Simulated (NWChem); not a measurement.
# The cost of calculations on CH4GeN

CH4GeN (SMILES N=[CH][GeH2]) has 7 atoms, and is taken here as neutral and with spin multiplicity 2. A run at the B3LYP/6-31G* level (73 basis functions) finished in 47 s in NWChem, on 1 thread of an AMD EPYC 7R13 (Zen 3). Every run below took under a minute.

Neighbour distances include: Ge–C 2.02 Å, C–N 1.24 Å, Ge–H 1.57 Å, N–H 1.02 Å. Single points with forces, run with NWChem 7.3.0. Settings: unrestricted. Hardware for each run: 1 thread of an AMD EPYC 7R13 (Zen 3).

| Method | Basis | Energy (hartree) | Dipole (D) | Wall time | Notes |
| --- | --- | --- | --- | --- | --- |
| HF | 3-21G (48 functions) | −2159.36153 | 0.75 | 13 s |  |
| B3LYP | 6-31G* (73 functions) | −2171.93682 | 1.56 | 47 s | Cartesian functions |

No ratio is drawn from the two times, since the runs differ in settings.

The B3LYP/6-31G* run was launched with `nwchem ch4gen.nw > ch4gen.out`.

Times are wall-clock times, each measured once on a host shared with other jobs, which makes it rough. Results belong to these settings; their convergence is not shown here.
